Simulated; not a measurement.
# BeAl48N48: results and run times by method

The system is a supercell of composition BeAl48N48. A run at the HSE06 level (97 atoms, 1×1×1 shifted k mesh) needed 23 s, on one NVIDIA GB300 GPU and 8 threads of an Arm Neoverse V2. Every run below took under a minute.

Cell: 97 atoms, edges of 9.341, 10.787 and 9.967 Å, angles of 90°, 10.35 Å³ per atom. Single point with forces, populations and analysis of states, run with an electronic-structure code. Settings: plane waves to 420 eV with PAW; a 1×1×1 shifted k mesh; no spin polarisation; symmetry off. HSE06 took 23 s on one NVIDIA GB300 GPU and 8 threads of an Arm Neoverse V2. Result: gap 3.71 eV, largest force 0.652 eV/Å.

The forces show that the atoms are well away from equilibrium.

Starting cell: 97 atoms, edges of 9.341, 10.787 and 9.967 Å, angles of 90°, 10.35 Å³ per atom. Its atoms' positions may differ from those above. Relaxation of the atoms, run with an electronic-structure code. Further output: populations. Settings: plane waves to 420 eV with PAW; a 1×1×1 shifted k mesh; no spin polarisation; symmetry off. PBEsol took 15 s on one NVIDIA GB300 GPU and 8 threads of an Arm Neoverse V2. Result: gap 2.61 eV.

The HSE06 run was launched with `dft run in.yaml --threads 8 --pin off --max-ram 118750MiB --runs-dir r --events-out ev --progress --plain --backend cuda --devices 0,`.

Times are wall-clock times, each measured once on a host shared with other jobs, which makes it rough. Other jobs may have used the GPU too. The program was a development build of December 2026, and later builds may differ in speed. Gaps lie between the cell's highest filled and lowest empty level on the k mesh. The results hold for the settings shown, and need not be converged.
